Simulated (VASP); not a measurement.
# What PBE and r²SCAN cost for B3NH7

The system is a periodic cell of composition B3NH7. A run at the r²SCAN level (22 atoms, 6×6×6 k mesh) finished in 11 min in VASP, with 1 MPI rank on an AMD EPYC (Zen 5).

Cell: 22 atoms, space group Fm-3m, edges of 6.437 Å, angles of 60°, 8.57 Å³ per atom. Single points with forces, stress and field gradients, computed with VASP 6.6.1. Settings: a 6×6×6 k mesh; no spin polarisation. Hardware for each run: 1 MPI rank on an AMD EPYC (Zen 5).
- PBE (plane waves to 520 eV with PAW (B, H, N)): 2.2 min; gap 5.44 eV, pressure 0.4 GPa, largest force 0.010 eV/Å
- r²SCAN (plane waves to 580 eV with PAW (B, H, N)): 11 min; gap 5.74 eV, pressure −1.2 GPa, largest force 0.300 eV/Å

No cost ratio is given, since the runs differ in settings. The time of r²SCAN includes a first step with PBE, which took 2.8 min.

Each step of the r²SCAN run was launched with `mpirun -np 1 vasp_std > vasp.out`.

Each time is the wall time of a single run on a shared host, where other jobs can slow it. Gaps are read on the k mesh, which can miss the band edges. Results belong to these settings; their convergence is not shown here.
